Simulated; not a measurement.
# The cost of calculations on C8H24Sn3

C8H24Sn3 has 35 atoms, and is taken here as neutral and with spin multiplicity 3, which need not be its ground state. A run at the PBE0-D4/def2-SVP level (310 basis functions) finished in 60 s, on 4 threads of an Arm Neoverse V2. Every run below took under five minutes.

Neighbour distances: Sn–Sn 2.81 to 2.82 Å, Sn–C 2.19 Å, C–H 1.11 Å. Single points, computed with an electronic-structure code. Settings: def2-SVP (310 functions); unrestricted; no search from other starts; core potential. Hardware for each run: 4 threads of an Arm Neoverse V2.
- PBE-D4 (started from an earlier run): 22 s; energy −961.37024 hartree
- r²SCAN-D4 (started from an earlier run): 53 s; energy −961.85745 hartree
- PBE0-D4: 60 s; energy −961.46698 hartree

No ratio to PBE-D4 is drawn for r²SCAN-D4 or PBE0-D4, because of different settings or a start from an earlier run.

The PBE0-D4 run was launched with `dft run in.yaml --threads 4 --pin off --events-out ev --progress --plain --max-ram 6963MiB`.

Each time is the wall time of a single run on a shared host, where other jobs can slow it. The program was a development build of December 2026, and later builds may differ in speed. Results belong to these settings; their convergence is not shown here.
